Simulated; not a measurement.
# How long does PBE0 take for B3S3Cl3?

B3S3Cl3 has 9 atoms, and is taken here with a charge of −1 and with spin multiplicity 2. A run at the PBE0-D4/def2-TZVPD level (387 basis functions) took 16 s, on one NVIDIA H100 GPU and 2 threads of an AMD EPYC 7R13 (Zen 3). Every run below took under a minute.

Neighbour distances: B–Cl 1.77 Å, B–S 1.82 Å. Single points, run with an electronic-structure code. Settings: def2-TZVPD (387 functions); unrestricted; no search from other starts. Each run used one NVIDIA H100 GPU and 2 threads of an AMD EPYC 7R13 (Zen 3).

| Method | Energy (hartree) | Wall time | Notes |
| --- | --- | --- | --- |
| PBE-D4 | −2649.00877 | 8.0 s | started from an earlier run |
| LC-ωPBE | −2649.35854 | 8.5 s | started from an earlier run |
| PBE0-D4 | −2649.22005 | 16 s |  |

No ratio to PBE-D4 is drawn for LC-ωPBE or PBE0-D4, because of different settings or a start from an earlier run. The highest filled level lies above zero in at least one run, where the extra charge is then held only by the finite basis.

The PBE0-D4 run was launched with `dft run in.yaml --threads 2 --pin off --events-out ev --progress --plain --max-ram 32768MiB --backend cuda --devices 0, --max-vram 18GiB`.

Each time is the wall time of a single run on a shared host, where other jobs can slow it. Other jobs may have used the GPU too. The times of the program are those of a development build of December 2026. The results hold for the settings shown, and need not be converged.
